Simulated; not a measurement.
# Timings for MoSiH2: PBE, CCSDT(Q) and more

MoSiH2 has 4 atoms, and is taken here as neutral and with spin multiplicity 5, which need not be its ground state. A run at the CCSDT(Q)/def2-SVP level (59 basis functions) needed 2.5 min, on 1 thread of an Intel Xeon Platinum 8259CL (Cascade Lake).

Neighbour distances: Mo–Si 2.34 Å, Si–H 1.50 Å. Single points, computed with an electronic-structure code. Settings: core potential.

| Method | Basis | Energy (hartree) | Correlation energy (hartree) | Wall time | Hardware | Notes |
| --- | --- | --- | --- | --- | --- | --- |
| PBE | def2-SVP (59 functions) | −358.53900 | – | 9.0 s | 1 thread, Intel Xeon Platinum 8259CL (Cascade Lake) | unrestricted |
| r²SCAN | def2-SVP (59 functions) | −358.68592 | – | 19 s | 1 thread, Intel Xeon Platinum 8259CL (Cascade Lake) | unrestricted |
| HF | def2-SVP (59 functions) | −357.49126 | – | 5.5 s | 1 thread, Intel Xeon Platinum 8259CL (Cascade Lake) | unrestricted |
| B3LYP | def2-SVP (59 functions) | −358.70871 | – | 4.1 s | 1 thread, Intel Xeon Platinum 8259CL (Cascade Lake) | unrestricted |
| PBE0 | def2-SVP (59 functions) | −358.53872 | – | 16 s | 1 thread, Intel Xeon Platinum 8259CL (Cascade Lake) | unrestricted |
| ωB97M-V | def2-SVP (59 functions) | −358.53734 | – | 85 s | 1 thread, Intel Xeon Platinum 8259CL (Cascade Lake) | unrestricted |
| B2PLYP | def2-SVP (59 functions) | −358.33913 | – | 16 s | 1 thread, Intel Xeon Platinum 8259CL (Cascade Lake) | 9 frozen orbitals; unrestricted |
| MP2 | def2-SVP (59 functions) | −357.64543 | −0.21661 | 8.5 s | 1 thread, Intel Xeon Platinum 8259CL (Cascade Lake) | 9 frozen orbitals; restricted open-shell |
| RPA@PBE | def2-SVP (59 functions) | −357.81660 | −0.37833 | 12 s | 1 thread, Intel Xeon Platinum 8259CL (Cascade Lake) | 9 frozen orbitals; unrestricted |
| SC-NEVPT2(12,11) | def2-SVP (59 functions) | −357.65168 | – | 67 s | 1 thread, Intel Xeon Platinum 8259CL (Cascade Lake) | frozen core; restricted open-shell |
| CCSD(T) | def2-SVP (59 functions) | −357.69896 | −0.20770 | 22 s | 1 thread, Intel Xeon Platinum 8259CL (Cascade Lake) | 9 frozen orbitals; unrestricted |
| CCSD(T) | def2-TZVPP (126 functions) | −357.88050 | −0.26531 | 21 s | 1 × NVIDIA H100 + 2 threads, AMD EPYC 7R13 (Zen 3) | 9 frozen orbitals; unrestricted; also forces |
| CCSDT(Q) | def2-SVP (59 functions) | −357.70250 | −0.21124 | 2.5 min | 1 thread, Intel Xeon Platinum 8259CL (Cascade Lake) | 9 frozen orbitals; unrestricted |

No ratio to PBE/def2-SVP is drawn for the higher levels, because of different hardware or settings or searches for a lower state. ⟨S²⟩ of the unrestricted determinant reaches 6.93, against 6.00 for a pure spin state. CCSDT(Q)/def2-SVP lies 3.54 millihartree below CCSD(T)/def2-SVP. The T1 diagnostic reaches 0.060, so coupled cluster is less dependable here than usual.

The CCSDT(Q)/def2-SVP run was launched with `dft run in.yaml --threads 1 --pin off --events-out ev --progress --plain --max-ram 2393MiB`.

Each time is the wall time of a single run on a host shared with other jobs, which makes it rough. Other jobs may have used the GPU too. The program was a development build of December 2026, and later builds may differ in speed. Unless noted, its times include a search for a lower state from other starts. Results belong to these settings; their convergence is not shown here.
